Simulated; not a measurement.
# What PBE and CCSD(T) cost for CH6NSi

CH6NSi (SMILES CN[SiH2+]) has 9 atoms, and is taken here with a charge of +1 and with spin multiplicity 1. A run at the CCSD(T)/def2-TZVPP level (188 basis functions) needed 31 s, on 2 threads of an Arm Neoverse V2. Every run below took under a minute.

Neighbour distances include: Si–N 1.64 Å, C–N 1.47 Å, Si–H 1.47 Å, N–H 1.02 Å. Single points, computed with an electronic-structure code. Settings: def2-TZVPP (188 functions). Hardware for each run: 2 threads of an Arm Neoverse V2.

| Method | Energy (hartree) | Correlation energy (hartree) | HOMO–LUMO gap (eV) | Wall time | Notes |
| --- | --- | --- | --- | --- | --- |
| PBE-D4 | −385.45808 | – | – | 1.6 s |  |
| r²SCAN-D4 | −385.64658 | – | – | 3.4 s |  |
| B3LYP-D4 | −385.76846 | – | – | 2.4 s |  |
| PBE0-D4 | −385.49636 | – | 6.21 | 2.2 s |  |
| ωB97M-V | −385.65871 | – | – | 7.0 s |  |
| CCSD(T) | −385.09008 | −0.54490 | – | 31 s | 7 frozen orbitals |

With matching settings and hardware, r²SCAN-D4 took about 2.2 times as long as PBE-D4, ωB97M-V about 4.5 times and CCSD(T) about 20 times.

Neighbour distances at the start include: Si–N 1.67 Å, C–N 1.47 Å, Si–H 1.45 Å, N–H 1.02 Å. Geometry optimisations, computed with an electronic-structure code.

| Method | Basis | Energy (hartree) | Wall time | Hardware |
| --- | --- | --- | --- | --- |
| r²SCAN-D4 | def2-SVP (76 functions) | −385.43312 | 49 s | 1 thread, Arm Neoverse V1 |
| PBE0-D4 | def2-TZVP (135 functions) | −385.49410 | 38 s | 2 threads, Arm Neoverse V1 |

No ratio is drawn from the two times, since the runs differ in hardware and settings.

The CCSD(T)/def2-TZVPP run was launched with `dft run in.yaml --threads 2 --pin off --events-out ev --progress --plain --max-ram 4352MiB`.

Each time is the wall time of a single run on a shared host, where other jobs can slow it. The times of the program are those of a development build of December 2026. Unless noted, its times include a search for a lower state from other starts. Results belong to these settings; their convergence is not shown here.
